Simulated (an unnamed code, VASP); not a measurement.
How long does HSE06 take for WCuO4?

The system is a periodic cell of composition WCuO4. A run at the HSE06 level (12 atoms, 4×4×4 k mesh) needed 76 s in the unnamed code, on 8 threads of an Intel Xeon Platinum 8375C (Ice Lake).

Cell: 12 atoms, space group P-1, edges of 4.685, 4.872 and 5.894 Å, angles of 87.2°, 81.9° and 86.6°, 11.07 Å³ per atom. Single points with forces and stress, computed with the unnamed code. Settings: no spin polarisation.

Method  Basis                         k mesh    Gap (eV)  Pressure (GPa)  Largest force (eV/Å)  Wall time  Hardware
PBEsol  PAW (an earlier set), 420 eV  12×12×10  none      0.0             0.005                 54 s       8 threads, Intel Xeon Platinum 8259CL (Cascade Lake)
r²SCAN  PAW (an earlier set), 500 eV  8×8×6     none      0.3             0.360                 31 s       8 threads, Intel Xeon Platinum 8259CL (Cascade Lake)
HSE06   PAW (an earlier set), 420 eV  4×4×4     none      −0.6            1.022                 76 s       8 threads, Intel Xeon Platinum 8375C (Ice Lake)

No ratio to PBEsol is drawn for r²SCAN or HSE06, since the runs differ in hardware or settings.

Starting cell: 12 atoms, space group P-1, edges of 4.688, 5.824 and 4.869 Å, angles of 91.6°, 92.4° and 82.9°, 10.98 Å³ per atom. Relaxation of cell and atoms, run with VASP 6.6.1. Settings: plane waves to 600 eV with PAW (Cu, O, W_sv); a 4×3×4 shifted k mesh; no spin polarisation; r²SCAN. Result: relaxed volume 11.09 Å³/atom, no gap.

The HSE06 run was launched with:
    dft run input.yaml --threads 8 --pin off --max-ram 22528MiB --backend cpu --events-out ev --progress --plain --runs-dir out

Each time is the wall time of a single run on a shared host, where other jobs can slow it. The times of the unnamed code are those of a development build of December 2026. The results hold for the settings shown, and need not be converged.
